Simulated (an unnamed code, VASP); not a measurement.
# The cost of calculations on In2Ga14P16

The system is an interface cell of composition In2Ga14P16. A run at the HSE06+SOC level (32 atoms, 4×3×1 k mesh) finished in 1.9 min in the unnamed code, on one NVIDIA GB200 GPU and 8 threads of an Arm Neoverse V2.

Cell: 32 atoms, edges of 4.156, 5.878 and 30.248 Å, angles of 90°. Single point with forces, populations and analysis of states, run with the unnamed code. Settings: plane waves to 420 eV with PAW; a 4×3×1 k mesh; noncollinear spin. HSE06+SOC took 1.9 min on one NVIDIA GB200 GPU and 8 threads of an Arm Neoverse V2. Result: gap 1.03 eV, largest force 0.039 eV/Å.

The cell is the same as above. Single point with forces and stress, run with VASP 6.6.1. Settings: plane waves to 400 eV with PAW (Ga_d, In_d, P); a 6×4×1 k mesh; no spin polarisation; PBEsol. Result: gap 0.17 eV, largest force 0.007 eV/Å.

The HSE06+SOC run was launched with `dft run in.yaml --threads 8 --pin off --max-ram 118750MiB --runs-dir r --events-out ev --progress --plain --backend cuda --devices 0, --max-vram 170GiB`.

Times are wall-clock times, each measured once on a shared host, where other jobs can slow it. Other jobs may have used the GPU too. The unnamed code was a development build of December 2026, and later builds may differ in speed. With spin, its times can include a search for a lower state. Gaps lie between the cell's highest filled and lowest empty level on the k mesh. Results belong to these settings; their convergence is not shown here.
